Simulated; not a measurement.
# LiCrO2 at 2 levels of theory: results, times and hardware

The system is a crystal of composition LiCrO2. A relaxation of cell and atoms at the r²SCAN level (4 atoms, 12×12×12 k mesh) needed 5.5 min, on 1 thread of an Arm Neoverse N1. Every run below took under ten minutes.

Starting cell: 4 atoms, space group R-3m, edges of 5.088 Å, angles of 33.6°, 8.99 Å³ per atom. Relaxations of cell and atoms, computed with an electronic-structure code. Further output: populations. Settings: a 12×12×12 k mesh; spin-polarised.

| Method | Basis | Relaxed volume (Å³/atom) | Gap (eV) | Net moment (μB) | Wall time | Hardware |
| --- | --- | --- | --- | --- | --- | --- |
| PBE-D3(BJ) | PAW, 420 eV | 8.71 | 1.04 | 3.00 | 2.1 min | 1 thread, Arm Neoverse V1 |
| r²SCAN | PAW, 500 eV | 8.77 | 2.22 | 3.00 | 5.5 min | 1 thread, Arm Neoverse N1 |

No cost ratio is given, since the runs differ in hardware and settings.

The r²SCAN run was launched with `dft run input.yaml --threads 1 --pin off --max-ram 2560MiB --backend cpu --events-out ev --progress --plain --runs-dir out`.

Each time is the wall time of a single run on a host shared with other jobs, which makes it rough. The times of the program are those of a development build of December 2026. With spin, its times can include a search for a lower state. Gaps are read on the k mesh, which can miss the band edges. Some runs may not have reached the lowest state. The results hold for the settings shown, and need not be converged.
